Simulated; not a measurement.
The cost of calculations on C2H2GeSi

C2H2GeSi (SMILES C1=[C]2[GeH]=[Si]12) has 6 atoms, and is taken here as neutral and with spin multiplicity 1. A run at the r²SCAN-D4/def2-SVP level (88 basis functions) finished in 2.7 s, on 2 threads of an Intel Xeon at 2.5 GHz (Skylake/Cascade Lake). Every run below took under ten seconds.

Neighbour distances include: Ge–Si 2.57 Å, Ge–C 1.97 Å, Si–C 1.92 to 2.10 Å, C–C 1.29 Å. Single points, computed with an electronic-structure code. Each one ran with 2 threads of an Intel Xeon at 2.5 GHz (Skylake/Cascade Lake).

Method     Basis                    Energy (hartree)  Wall time  Notes
r²SCAN-D4  def2-SVP (88 functions)  −2443.31116       2.7 s      no search from other starts
HF         STO-3G (39 functions)    −2413.15631       0.60 s

No ratio is drawn from the two times, since the runs differ in settings.

The r²SCAN-D4/def2-SVP run was launched with:
    dft run input.yaml --threads 2 --pin off --max-ram 4350MiB --events-out events.jsonl --progress --plain --runs-dir runs

Each time is the wall time of a single run on a host shared with other jobs, which makes it rough. The times of the program are those of a development build of December 2026. Unless noted, its times include a search for a lower state from other starts. The results hold for the settings shown, and need not be converged.
